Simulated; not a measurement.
What BLYP and CCSD(T) cost for C3H5AlO

C3H5AlO (SMILES C=[C]1[O][Al]1[CH3]) has 10 atoms, and is taken here as neutral and with spin multiplicity 1. A run at the CCSD(T)/def2-TZVPP level (236 basis functions) took 2.6 min, on 2 threads of an Intel Xeon 6975P-C (Granite Rapids).

Neighbour distances include: Al–O 1.73 Å, Al–C 1.85 to 1.93 Å, C–O 1.42 Å, C–C 1.32 Å. Single points, computed with an electronic-structure code. Each run used 2 threads of an Intel Xeon 6975P-C (Granite Rapids).

Method      Basis                       Energy (hartree)  Correlation energy (hartree)  HOMO–LUMO gap (eV)  Dipole (D)  Wall time  Notes
BLYP-D4     def2-TZVPP (236 functions)  −434.99186        –                             3.33                –           2.2 s
revPBE-D4   def2-TZVPP (236 functions)  −434.94622        –                             3.44                –           1.8 s
B97M-V      def2-TZVPP (236 functions)  −434.95758        –                             3.73                –           7.0 s
r²SCAN-D4   def2-TZVPP (236 functions)  −434.90160        –                             3.89                4.10        4.2 s      also forces
HSE06-D4    def2-TZVPP (236 functions)  −434.68100        –                             4.53                –           3.4 s
PBE0-D4     def2-TZVPP (236 functions)  −434.69747        –                             5.30                –           2.9 s
r²SCAN0-D4  def2-TZVPP (236 functions)  −434.86820        –                             5.60                –           4.3 s
B2PLYP      def2-TZVPP (236 functions)  −434.76226        –                             –                   –           5.5 s      9 frozen orbitals
MP2         def2-QZVPP (448 functions)  −434.21109        −0.85748                      –                   –           23 s       9 frozen orbitals
RPA@PBE     def2-TZVPP (236 functions)  −434.57978        −1.29887                      –                   –           7.5 s      9 frozen orbitals
CCSD(T)     def2-TZVPP (236 functions)  −434.20507        −0.86745                      –                   –           2.6 min    9 frozen orbitals

With matching settings and hardware, B2PLYP/def2-TZVPP took about 2.5 times as long as BLYP-D4/def2-TZVPP, RPA@PBE/def2-TZVPP about 3.4 times and CCSD(T)/def2-TZVPP about 70 times. No ratio to BLYP-D4/def2-TZVPP is drawn for r²SCAN-D4/def2-TZVPP or MP2/def2-QZVPP, since the runs differ in settings.

The CCSD(T)/def2-TZVPP run was launched with:
    dft run in.yaml --threads 2 --pin off --events-out ev --progress --plain --max-ram 4352MiB

Times are wall-clock times, each measured once on a host shared with other jobs, which makes it rough. The times of the program are those of a development build of December 2026. Unless noted, its times include a search for a lower state from other starts. Results belong to these settings; their convergence is not shown here.
